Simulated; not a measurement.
# Timings for NHSOF: r²SCAN and PBE0

NHSOF (SMILES ON=[S+]F) has 5 atoms, and is taken here with a charge of +1 and with spin multiplicity 3, which need not be its ground state. A run at the PBE0/def2-TZVPD level (172 basis functions) needed 15 s, on 1 thread of an Arm Neoverse V1. Every run below took under a minute.

Neighbour distances: S–F 1.57 Å, N–S 1.54 Å, N–O 1.27 Å, O–H 0.98 Å. Single point, run with an electronic-structure code. Settings: def2-TZVPD (172 functions); unrestricted. PBE0 took 15 s on 1 thread of an Arm Neoverse V1. Result: energy −627.83451 hartree.

Another geometry was used too. Neighbour distances: S–F 1.61 Å, N–S 1.48 Å, N–O 1.30 Å, O–H 0.98 Å. Single point, computed with an electronic-structure code. Settings: def2-SVP (65 functions); unrestricted; no search from other starts. r²SCAN-D4 took 4.2 s on 1 thread of an Arm Neoverse V1. Result: energy −627.61839 hartree.

The PBE0/def2-TZVPD run was launched with `dft run input.yaml --threads 1 --pin off --max-ram 2610MiB --events-out events.jsonl --progress --plain --runs-dir runs`.

Each time is the wall time of a single run on a shared host, where other jobs can slow it. The program was a development build of December 2026, and later builds may differ in speed. Unless noted, its times include a search for a lower state from other starts. The results hold for the settings shown, and need not be converged.
